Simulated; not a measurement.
# HfCl at 14 levels of theory: results, times and hardware

HfCl has 2 atoms, and is taken here as neutral and with spin multiplicity 6, which need not be its ground state. A run at the CCSDT(Q)/def2-SVP level (50 basis functions) needed 2.1 min, on 1 thread of an Arm Neoverse V1.

Neighbour distances: Hf–Cl 3.11 Å. The geometry need not be a minimum. Single points, computed with an electronic-structure code. Settings: core potential.

| Method | Basis | Energy (hartree) | Correlation energy (hartree) | Wall time | Hardware | Notes |
| --- | --- | --- | --- | --- | --- | --- |
| PBE | def2-SVP (50 functions) | −507.63276 | – | 28 s | 1 thread, Arm Neoverse V1 | unrestricted |
| revPBE | def2-SVP (50 functions) | −507.77675 | – | 32 s | 1 thread, Arm Neoverse V1 | unrestricted |
| r²SCAN | def2-SVP (50 functions) | −507.80553 | – | 88 s | 1 thread, Arm Neoverse V1 | unrestricted |
| HF | def2-SVP (50 functions) | −506.64397 | – | 7.0 s | 1 thread, Arm Neoverse V1 | unrestricted |
| B3LYP | def2-SVP (50 functions) | −507.83277 | – | 35 s | 1 thread, Arm Neoverse V1 | unrestricted |
| PBE0 | def2-SVP (50 functions) | −507.64195 | – | 36 s | 1 thread, Arm Neoverse V1 | unrestricted |
| ωB97M-V | def2-SVP (50 functions) | −507.69086 | – | 4.1 min | 1 thread, Arm Neoverse V1 | unrestricted |
| B2PLYP | def2-SVP (50 functions) | −507.47578 | – | 53 s | 1 thread, Arm Neoverse V1 | 9 frozen orbitals; unrestricted |
| MP2 | def2-SVP (50 functions) | −506.77448 | −0.13870 | 18 s | 1 thread, Arm Neoverse V1 | 9 frozen orbitals; restricted open-shell |
| RPA@PBE | def2-SVP (50 functions) | −506.91996 | −0.29051 | 46 s | 1 thread, Arm Neoverse V1 | 9 frozen orbitals; unrestricted |
| MRCISD+Q(7,7) | def2-SVP (50 functions) | −506.79944 | – | 19 s | 1 thread, Arm Neoverse V1 | frozen core; restricted open-shell |
| SC-NEVPT2(7,7) | def2-TZVPP (98 functions) | −506.99104 | – | 14 s | 1 × NVIDIA H100 + 2 threads, AMD EPYC 7R13 (Zen 3) | frozen core; restricted open-shell |
| CCSD(T) | def2-SVP (50 functions) | −506.80285 | −0.15888 | 60 s | 1 thread, Arm Neoverse V1 | 9 frozen orbitals; unrestricted |
| CCSDT(Q) | def2-SVP (50 functions) | −506.80349 | −0.15951 | 2.1 min | 1 thread, Arm Neoverse V1 | 9 frozen orbitals; unrestricted |

No ratio to PBE/def2-SVP is drawn for the higher levels, because of different hardware or settings or searches for a lower state. CCSDT(Q)/def2-SVP lies 0.64 millihartree below CCSD(T)/def2-SVP.

The CCSDT(Q)/def2-SVP run was launched with `dft run in.yaml --threads 1 --pin off --events-out ev --progress --plain --max-ram 2393MiB`.

Times are wall-clock times, each measured once on a host shared with other jobs, which makes it rough. Other jobs may have used the GPU too. The program was a development build of December 2026, and later builds may differ in speed. Unless noted, its times include a search for a lower state from other starts. The results hold for the settings shown, and need not be converged.
